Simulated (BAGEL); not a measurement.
# The cost of calculations on C2H3Cl2N

C2H3Cl2N (SMILES N=CC(Cl)Cl) has 8 atoms, and is taken here as neutral and with spin multiplicity 1. A run at the B3LYP/def2-SVP level (93 basis functions) took 10 s in BAGEL, on 1 thread of an Arm Neoverse V2. Every run below took under a minute.

Neighbour distances include: C–Cl 1.78 Å, C–N 1.25 Å, C–C 1.49 Å, N–H 1.02 Å. Single points, computed with BAGEL 1.2.2. Settings: def2-SVP (93 functions); density fitting with qzvpp-jkfit. Each one ran with 1 thread of an Arm Neoverse V2.

| Method | Energy (hartree) | HOMO–LUMO gap (eV) | Dipole (D) | Wall time |
| --- | --- | --- | --- | --- |
| HF | −1050.50525 | 15.43 | 1.84 | 2.2 s |
| B3LYP | −1052.77513 | 6.65 | 1.57 | 10 s |
| PBE0 | −1052.29341 | 7.13 | 1.66 | 9.0 s |

No ratio to HF is drawn for B3LYP or PBE0, because of a very short run.

The B3LYP run was launched with `BAGEL_NUM_THREADS=1 BAGEL input.json > input.out`.

Each time is the wall time of a single run on a shared host, where other jobs can slow it. Results belong to these settings; their convergence is not shown here.
